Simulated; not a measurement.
# The cost of calculations on Si2NH4Cl

Si2NH4Cl (SMILES [SiH3]N[Si]Cl) has 8 atoms, and is taken here as neutral and with spin multiplicity 1. A run at the CCSD(T)/def2-SVP level (88 basis functions) finished in 6.0 s, on 1 thread of an Intel Xeon Platinum 8259CL (Cascade Lake). Every run below took under a minute.

Neighbour distances: Si–Cl 2.13 Å, Si–N 1.73 to 1.76 Å, Si–H 1.49 Å, N–H 1.02 Å. Single points, computed with an electronic-structure code. Each run used 1 thread of an Intel Xeon Platinum 8259CL (Cascade Lake).

| Method | Basis | Energy (hartree) | Correlation energy (hartree) | HOMO–LUMO gap (eV) | Dipole (D) | Wall time | Notes |
| --- | --- | --- | --- | --- | --- | --- | --- |
| PBE0 | def2-TZVPD (205 functions) | −1096.00917 | – | 5.43 | 2.11 | 13 s | also forces |
| MP2 | def2-TZVPP (213 functions) | −1094.90570 | −0.62488 | – | – | 8.7 s | 16 frozen orbitals |
| CCSD(T) | def2-SVP (88 functions) | −1094.39144 | −0.54542 | – | – | 6.0 s | 16 frozen orbitals |

No ratio to PBE0/def2-TZVPD is drawn for MP2/def2-TZVPP or CCSD(T)/def2-SVP, since the runs differ in settings.

Another geometry was used too. Neighbour distances: Si–Cl 2.07 Å, Si–N 1.72 to 1.75 Å, Si–H 1.46 Å, N–H 1.01 Å. Single point, computed with an electronic-structure code. Settings: def2-SVP (88 functions); no search from other starts. r²SCAN-D4 took 2.2 s on 1 thread of an Intel Xeon Platinum 8259CL (Cascade Lake). Result: energy −1095.92430 hartree, HOMO–LUMO gap 3.74 eV.

The CCSD(T)/def2-SVP run was launched with `dft run input.yaml --threads 1 --pin off --max-ram 2610MiB --events-out events.jsonl --progress --plain --runs-dir runs`.

Each time is the wall time of a single run on a host shared with other jobs, which makes it rough. The times of the program are those of a development build of December 2026. Unless noted, its times include a search for a lower state from other starts. The results hold for the settings shown, and need not be converged.
